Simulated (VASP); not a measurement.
# How long does HSE06 take for AcSb?

The system is a crystal of composition AcSb. A run at the HSE06 level (2 atoms, 4×4×4 k mesh) took 6.6 min in VASP, with 1 MPI rank on an Intel Xeon.

Cell: 2 atoms, space group F-43m, edges of 5.332 Å, angles of 60°, 53.60 Å³ per atom. Single points, computed with VASP 6.6.1. Settings: no spin polarisation.

| Method | Basis | k mesh | Gap (eV) | Pressure (GPa) | Wall time | Hardware |
| --- | --- | --- | --- | --- | --- | --- |
| PBE | PAW (Ac, Sb), 500 eV | 6×6×6 | 1.38 | −0.2 | 24 s | 1 MPI rank, Intel Xeon |
| r²SCAN | PAW (Ac, Sb), 800 eV | 6×6×6 | 1.62 | −0.2 | 3.4 min | 1 MPI rank, AMD EPYC (Zen 5) |
| HSE06 | PAW (Ac, Sb), 400 eV | 4×4×4 | 1.98 | −0.6 | 6.6 min | 1 MPI rank, Intel Xeon |

No ratio to PBE is drawn for r²SCAN or HSE06, since the runs differ in hardware or settings. The times of r²SCAN and HSE06 include a first step with PBE, which took 45 s and 9.1 s.

Each step of the HSE06 run was launched with `mpirun -np 1 vasp_std > vasp.out`.

Times are wall-clock times, each measured once on a host shared with other jobs, which makes it rough. Gaps are read on the k mesh, which can miss the band edges. Results belong to these settings; their convergence is not shown here.
